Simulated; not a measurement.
# LuCoO3: results and run times by method

The system is a crystal of composition LuCoO3. A run at the r²SCAN level (20 atoms, 4×3×4 k mesh) needed 13 s, on 6 threads of an Intel Xeon 6975P-C (Granite Rapids). Every run below took under five minutes.

Cell: 20 atoms, space group Pnma, edges of 5.416, 7.294 and 5.067 Å, angles of 90°, 10.01 Å³ per atom. Single points with forces and stress, run with an electronic-structure code.
- PBE (plane waves to 420 eV with PAW; 4×4×4 mesh; spin-polarised; also populations): 97 s on 4 threads of an AMD EPYC 9R45 (Zen 5); gap 0.46 eV, pressure 4.1 GPa, largest force 0.185 eV/Å
- r²SCAN (plane waves to 500 eV with PAW (an earlier set); 4×3×4 mesh; no spin polarisation): 13 s on 6 threads of an Intel Xeon 6975P-C (Granite Rapids); gap 1.12 eV, pressure −2.4 GPa, largest force 0.129 eV/Å

No cost ratio is given, since the runs differ in hardware and settings.

The r²SCAN run was launched with `dft run input.yaml --threads 6 --pin off --max-ram 14336MiB --backend cpu --events-out ev --progress --plain --runs-dir out`.

Times are wall-clock times, each measured once on a shared host, where other jobs can slow it. The times of the program are those of a development build of December 2026. With spin, its times can include a search for a lower state. Gaps are read on the k mesh, which can miss the band edges. Some runs may not have reached the lowest state. The results hold for the settings shown, and need not be converged.
